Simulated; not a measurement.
# Timings for B4N4: PBE, HSE06 and more

The system is a slab of composition B4N4. A run at the HSE06 level (8 atoms, 9×9×1 k mesh) finished in 16 min, on 2 threads of an AMD EPYC (Zen 3).

Cell: 8 atoms, edges of 2.507, 2.507 and 45.842 Å, angles of 90°, 90° and 120°. Single points with bands on a path, run with an electronic-structure code. Settings: no spin polarisation.
- PBE-D3(BJ) (plane waves to 420 eV with PAW; 9×9×1 mesh; also forces and stress): 11 s on 2 threads of an AMD EPYC (Zen 3); gap 4.43 eV, largest force 0.001 eV/Å
- r²SCAN (plane waves to 500 eV with PAW; 12×12×1 mesh; also forces and stress): 26 s on 1 thread of an Arm Neoverse V2; gap 4.88 eV, largest force 0.017 eV/Å
- HSE06 (plane waves to 420 eV with PAW; 9×9×1 mesh; also fields on a grid): 16 min on 2 threads of an AMD EPYC (Zen 3); gap 5.76 eV

No ratio to PBE-D3(BJ) is drawn for r²SCAN or HSE06, since the runs differ in hardware or settings. The gap is 1.33 eV wider with HSE06 than with PBE-D3(BJ).

The starting cell is the same as above. Relaxations of the atoms and part of the cell, run with an electronic-structure code. Settings: a 12×12×1 k mesh; no spin polarisation. Each run used 1 thread of an Arm Neoverse V2.
- LDA (plane waves to 420 eV with PAW): 63 s; gap 4.14 eV
- r²SCAN (plane waves to 500 eV with PAW; also fields on a grid): 2.1 min; gap 4.95 eV

No cost ratio is given, since the runs differ in settings.

The HSE06 run was launched with `dft run input.yaml --threads 2 --pin off --max-ram 5120MiB --backend cpu --events-out ev --progress --plain --runs-dir out`.

Each time is the wall time of a single run on a shared host, where other jobs can slow it. The program was a development build of December 2026, and later builds may differ in speed. Gaps lie between the cell's highest filled and lowest empty level on the k mesh. Results belong to these settings; their convergence is not shown here.
